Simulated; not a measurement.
# CHSe: results and run times by method

CHSe has 3 atoms, and is taken here as neutral and with spin multiplicity 2. A run at the CCSD(T)/def2-QZVPP level (176 basis functions) finished in 95 s, on 1 thread of an Arm Neoverse V2. Every run below took under five minutes.

Neighbour distances: C–Se 1.84 Å, Se–H 1.48 Å. Single points, computed with an electronic-structure code. Settings: def2-QZVPP (176 functions). Hardware for each run: 1 thread of an Arm Neoverse V2.

| Method | Energy (hartree) | Correlation energy (hartree) | Wall time | Notes |
| --- | --- | --- | --- | --- |
| BLYP | −2440.19591 | – | 8.0 s | unrestricted |
| PBE | −2439.75355 | – | 10 s | unrestricted |
| B97M-V | −2439.72124 | – | 20 s | unrestricted |
| r²SCAN | −2440.12597 | – | 12 s | unrestricted |
| HF | −2438.21334 | – | 33 s | unrestricted |
| B3LYP | −2440.19954 | – | 8.5 s | unrestricted |
| PBE0 | −2439.82449 | – | 8.5 s | unrestricted |
| ωB97M-V | −2440.00294 | – | 28 s | unrestricted |
| B2PLYP | −2439.71324 | – | 20 s | 15 frozen orbitals; unrestricted |
| CCSD(T) | −2438.54440 | −0.33640 | 95 s | 15 frozen orbitals; restricted open-shell |

No ratio to PBE is drawn for the higher levels, because of different settings or searches for a lower state.

The CCSD(T) run was launched with `dft run in.yaml --threads 1 --pin off --events-out ev --progress --plain --max-ram 2393MiB`.

Times are wall-clock times, each measured once on a shared host, where other jobs can slow it. The program was a development build of December 2026, and later builds may differ in speed. Unless noted, its times include a search for a lower state from other starts. The results hold for the settings shown, and need not be converged.
